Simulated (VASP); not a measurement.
# Timings for TiWAs: revPBE and r²SCAN

The system is a crystal of composition TiWAs. A run at the r²SCAN level (6 atoms, 9×9×9 k mesh) took 18 min in VASP, with 1 MPI rank on an Intel Xeon.

Cell: 6 atoms, space group I4/mmm, edges of 3.748, 3.748 and 7.780 Å, angles of 76.1°, 76.1° and 90°, 17.13 Å³ per atom. Single points with forces and stress, run with VASP 6.6.1. Settings: no spin polarisation.

| Method | Basis | k mesh | Gap (eV) | Pressure (GPa) | Largest force (eV/Å) | Wall time | Hardware |
| --- | --- | --- | --- | --- | --- | --- | --- |
| revPBE | PAW (As, Ti_sv, W_sv), 520 eV | 5×5×5 | none | −11.5 | 1.200 | 63 s | 1 MPI rank, AMD EPYC 7R13 (Zen 3) |
| r²SCAN | PAW (As, Ti_sv, W_sv), 550 eV | 9×9×9 | none | −16.2 | 1.260 | 18 min | 1 MPI rank, Intel Xeon |

No cost ratio is given, since the runs differ in hardware and settings. The forces show that the atoms are well away from equilibrium. The time of r²SCAN includes a first step with PBE, which took 6.2 min.

Each step of the r²SCAN run was launched with `mpirun -np 1 vasp_std > vasp.out`.

Each time is the wall time of a single run on a host shared with other jobs, which makes it rough. Results belong to these settings; their convergence is not shown here.
